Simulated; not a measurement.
# How long does r²SCAN take for BePd3O4?

The system is a crystal of composition BePd3O4. A run at the r²SCAN level (8 atoms, 12×12×4 k mesh) needed 2.4 min, on 1 thread of an Intel Xeon Platinum 8375C (Ice Lake).

Cell: 8 atoms, space group P3m1, edges of 2.914, 2.914 and 12.247 Å, angles of 90°, 90° and 120°, 11.26 Å³ per atom. Single points with forces, stress and populations, run with an electronic-structure code. Settings: spin-polarised. Each run used 1 thread of an Intel Xeon Platinum 8375C (Ice Lake).
- PBE (plane waves to 420 eV with PAW; 12×12×2 mesh): 42 s; no gap, pressure 0.0 GPa, largest force 0.064 eV/Å, net moment 1.64 μB
- r²SCAN (plane waves to 500 eV with PAW; 12×12×4 mesh): 2.4 min; no gap, pressure −4.2 GPa, largest force 0.545 eV/Å, net moment 1.89 μB

No cost ratio is given, since the runs differ in settings.

The r²SCAN run was launched with `dft run input.yaml --threads 1 --pin off --max-ram 2560MiB --backend cpu --events-out ev --progress --plain --runs-dir out`.

Each time is the wall time of a single run on a shared host, where other jobs can slow it. The program was a development build of December 2026, and later builds may differ in speed. With spin, its times can include a search for a lower state. Some runs may not have reached the lowest state. The results hold for the settings shown, and need not be converged.
